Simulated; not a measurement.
# C6H18Al3F3: results and run times by method

C6H18Al3F3 has 30 atoms, and is taken here with a charge of −1 and with spin multiplicity 2. A run at the PBE0-D4/def2-SVP level (270 basis functions) finished in 20 s, on 4 threads of an Arm Neoverse V2. Every run below took under a minute.

Neighbour distances: Al–F 1.83 Å, Al–C 1.94 Å, C–H 1.10 Å. Single points, computed with an electronic-structure code. Settings: def2-SVP (270 functions); unrestricted; no search from other starts. Each one ran with 4 threads of an Arm Neoverse V2.

| Method | Energy (hartree) | Wall time | Notes |
| --- | --- | --- | --- |
| PBE-D4 | −1264.96793 | 11 s | started from an earlier run |
| PBE0-D4 | −1265.09551 | 20 s |  |
| r²SCAN0-D4 | −1265.58864 | 34 s | started from an earlier run |

No ratio to PBE-D4 is drawn for PBE0-D4 or r²SCAN0-D4, because of different settings or a start from an earlier run. The highest filled level lies above zero in at least one run, where the extra charge is then held only by the finite basis.

The PBE0-D4 run was launched with `dft run in.yaml --threads 4 --pin off --events-out ev --progress --plain --max-ram 6963MiB`.

Times are wall-clock times, each measured once on a shared host, where other jobs can slow it. The program was a development build of December 2026, and later builds may differ in speed. Results belong to these settings; their convergence is not shown here.
